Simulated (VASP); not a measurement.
# How long does r²SCAN take for Cs2KCrF6?

The system is a disordered cell of composition Cs2KCrF6. A run at the r²SCAN level (10 atoms, 3×4×3 shifted k mesh) took 26 min in VASP, with 1 MPI rank on an AMD EPYC (Zen 5).

Cell: 10 atoms, edges of 6.694, 5.241 and 5.866 Å, angles of 97.3°, 87.2° and 93.8°, 20.35 Å³ per atom. Single point with forces and stress, computed with VASP 6.6.1. Settings: plane waves to 580 eV with PAW (Cr_pv, Cs_sv, F, K_sv); a 3×4×3 shifted k mesh; no spin polarisation. r²SCAN took 26 min with 1 MPI rank on an AMD EPYC (Zen 5). Result: no gap, pressure −1.4 GPa, largest force 7.898 eV/Å.

The forces show that the atoms are well away from equilibrium. The time of r²SCAN includes a first step with PBE, which took 3.8 min.

Another structure of this composition: 10 atoms, edges of 6.017, 6.164 and 5.674 Å, angles of 102.6°, 94.8° and 82.6°, 20.33 Å³ per atom. Single point with forces, stress and fields on a grid, run with VASP 6.6.1. Settings: plane waves to 520 eV with PAW (Cr_pv, Cs_sv, F, K_sv); a 3×3×3 shifted k mesh; no spin polarisation. PBE took 3.3 min with 1 MPI rank on an Intel Xeon Platinum 8488C (Sapphire Rapids). Result: no gap, pressure 12.8 GPa, largest force 10.558 eV/Å.

The forces show that the atoms are well away from equilibrium.

Each step of the r²SCAN run was launched with `mpirun -np 1 vasp_std > vasp.out`.

Each time is the wall time of a single run on a shared host, where other jobs can slow it. The results hold for the settings shown, and need not be converged.
